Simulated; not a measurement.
# Timings for CH6NO2: r²SCAN, CCSD(T) and more

CH6NO2 (SMILES [NH3+]C(O)O) has 10 atoms, and is taken here with a charge of +1 and with spin multiplicity 1. A run at the CCSD(T)/def2-TZVP level (160 basis functions) needed 22 s, on 2 threads of an Intel Xeon Platinum 8488C (Sapphire Rapids).

Neighbour distances include: C–O 1.35 to 1.36 Å, C–N 1.53 Å, O–H 0.97 Å, N–H 1.03 Å. Single points, computed with an electronic-structure code. Each one ran with 2 threads of an Intel Xeon Platinum 8488C (Sapphire Rapids).
- PBE0 (def2-TZVPD, 208 functions; also forces): 3.3 s; energy −246.50274 hartree, HOMO–LUMO gap 9.25 eV
- CCSD(T) (def2-TZVP, 160 functions; 4 frozen orbitals): 22 s; energy −246.30846 hartree, correlation energy −0.89733 hartree

No ratio is drawn from the two times, since the runs differ in settings.

Another geometry was used too. Neighbour distances include: C–O 1.37 Å, C–N 1.51 Å, O–H 0.97 Å, N–H 1.03 Å. Single point, run with an electronic-structure code. Settings: def2-SVP (86 functions); no search from other starts. r²SCAN-D4 took 0.80 s on 2 threads of an Intel Xeon Platinum 8488C (Sapphire Rapids). Result: energy −246.34725 hartree.

The CCSD(T)/def2-TZVP run was launched with `dft run input.yaml --threads 2 --pin off --max-ram 4350MiB --events-out events.jsonl --progress --plain --runs-dir runs`.

Each time is the wall time of a single run on a shared host, where other jobs can slow it. The program was a development build of December 2026, and later builds may differ in speed. Unless noted, its times include a search for a lower state from other starts. Results belong to these settings; their convergence is not shown here.
